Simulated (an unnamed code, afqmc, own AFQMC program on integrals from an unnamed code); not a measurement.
The cost of calculations on HfH3S4

HfH3S4 has 8 atoms, and is taken here as neutral and with spin multiplicity 2. A run at the CCSD(T)/def2-TZVPP level (266 basis functions) needed 47 s in the unnamed code, on one NVIDIA H100 GPU and 1 thread of an AMD EPYC 7R13 (Zen 3).

Neighbour distances: Hf–S 2.35 to 2.45 Å, S–H 1.36 Å. Single points, run with the unnamed code. Settings: unrestricted; core potential. Hardware for each run: one NVIDIA H100 GPU and 1 thread of an AMD EPYC 7R13 (Zen 3).

Method   Basis                       Energy (hartree)  Correlation energy (hartree)  Wall time  Notes
PBE      def2-TZVP (206 functions)   −1642.14259       –                             6.5 s
r²SCAN   def2-TZVP (206 functions)   −1642.72413       –                             9.0 s
B3LYP    def2-TZVP (206 functions)   −1642.88878       –                             4.2 s
PBE0     def2-TZVP (206 functions)   −1642.23284       –                             6.0 s
ωB97M-V  def2-TZVP (206 functions)   −1642.62645       –                             9.0 s
B2PLYP   def2-TZVP (206 functions)   −1642.11549       –                             4.8 s      24 frozen orbitals
MP2      def2-QZVPP (451 functions)  −1640.48721       −0.86245                      15 s       24 frozen orbitals
CCSD(T)  def2-TZVPP (266 functions)  −1640.48972       −0.91014                      47 s       24 frozen orbitals

No ratio to PBE/def2-TZVP is drawn for the higher levels, because of different settings or searches for a lower state.

The geometry is the same as above. Single point, run with afqmc (an in-house AFQMC program). Settings: def2-SVP (119 functions); unrestricted; 31 correlated electrons; integrals made beforehand. AFQMC/CISD (phaseless, with the CISD trial state; statistical error 0.43 millihartree) result: energy −1639.70021 hartree.

The CCSD(T)/def2-TZVPP run was launched with:
    dft run in.yaml --threads 1 --pin off --events-out ev --progress --plain --max-ram 24576MiB --backend cuda --devices 0, --max-vram 18GiB

Times are wall-clock times, each measured once on a host shared with other jobs, which makes it rough. Other jobs may have used the GPU too. The times of the unnamed code are those of a development build of December 2026. Unless noted, its times include a search for a lower state from other starts. Results belong to these settings; their convergence is not shown here.
